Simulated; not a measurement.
# What PBE0 and MP2 cost for BSiHClF2

BSiHClF2 has 6 atoms, and is taken here with a charge of +1 and with spin multiplicity 1. A run at the MP2/def2-TZVPP level (191 basis functions) took 3.9 s, on 1 thread of an Intel Xeon 6975P-C (Granite Rapids). Every run below took under ten seconds.

Neighbour distances: Si–F 1.59 Å, B–Cl 1.80 Å, B–F 1.32 Å, B–H 1.19 Å. No bond of normal length joins BHClF and SiF, which come within 2.67 Å. Single points, run with an electronic-structure code. Hardware for each run: 1 thread of an Intel Xeon 6975P-C (Granite Rapids).

| Method | Basis | Energy (hartree) | Correlation energy (hartree) | HOMO–LUMO gap (eV) | Wall time | Notes |
| --- | --- | --- | --- | --- | --- | --- |
| PBE0 | def2-TZVPD (215 functions) | −974.27301 | – | 6.33 | 7.8 s | also forces |
| MP2 | def2-TZVPP (191 functions) | −973.41426 | −0.86486 | – | 3.9 s | 13 frozen orbitals |
| CCSD(T) | def2-SVP (83 functions) | −972.70609 | −0.70380 | – | 4.2 s | 13 frozen orbitals |

No ratio to PBE0/def2-TZVPD is drawn for MP2/def2-TZVPP or CCSD(T)/def2-SVP, since the runs differ in settings.

The MP2/def2-TZVPP run was launched with `dft run input.yaml --threads 1 --pin off --max-ram 2610MiB --events-out events.jsonl --progress --plain --runs-dir runs`.

Times are wall-clock times, each measured once on a host shared with other jobs, which makes it rough. The program was a development build of December 2026, and later builds may differ in speed. Unless noted, its times include a search for a lower state from other starts. Results belong to these settings; their convergence is not shown here.
